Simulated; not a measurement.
# Timings for Na2: PBE, RPA@PBE and more

Na2 has 2 atoms, and is taken here with a charge of −1 and with spin multiplicity 4, which need not be its ground state. A run at the RPA@PBE/aug-cc-pVTZ level (100 basis functions) took 63 s, on 1 thread of an Arm Neoverse V2. Every run below took under ten minutes.

Neighbour distances: Na–Na 3.54 Å. Single points, computed with an electronic-structure code. Settings: unrestricted. Hardware for each run: 1 thread of an Arm Neoverse V2.

| Method | Basis | Energy (hartree) | Correlation energy (hartree) | Wall time | Notes |
| --- | --- | --- | --- | --- | --- |
| PBE | aug-cc-pVTZ (100 functions) | −324.33651 | – | 56 s |  |
| r²SCAN | aug-cc-pVTZ (100 functions) | −324.50650 | – | 2.2 min |  |
| HF | aug-cc-pVTZ (100 functions) | −323.70814 | – | 11 s |  |
| B3LYP | aug-cc-pVTZ (100 functions) | −324.59176 | – | 54 s |  |
| PBE0 | aug-cc-pVTZ (100 functions) | −324.36539 | – | 58 s |  |
| ωB97M-V | aug-cc-pVTZ (100 functions) | −324.51979 | – | 5.5 min |  |
| B2PLYP | aug-cc-pVTZ (100 functions) | −324.32059 | – | 93 s | 10 frozen orbitals |
| MP2 | pcseg-2 (38 functions) | −323.71155 | −0.03672 | 0.54 s | 2 frozen orbitals; density fitting |
| RPA@PBE | aug-cc-pVTZ (100 functions) | −323.75644 | −0.05868 | 63 s | 10 frozen orbitals |

No ratio to PBE/aug-cc-pVTZ is drawn for the higher levels, because of different settings or searches for a lower state. The highest filled level lies above zero in at least one run, where the extra charge is then held only by the finite basis.

The RPA@PBE/aug-cc-pVTZ run was launched with `dft run in.yaml --threads 1 --pin off --events-out ev --progress --plain --max-ram 2393MiB`.

Each time is the wall time of a single run on a host shared with other jobs, which makes it rough. The program was a development build of December 2026, and later builds may differ in speed. Unless noted, its times include a search for a lower state from other starts. The results hold for the settings shown, and need not be converged.
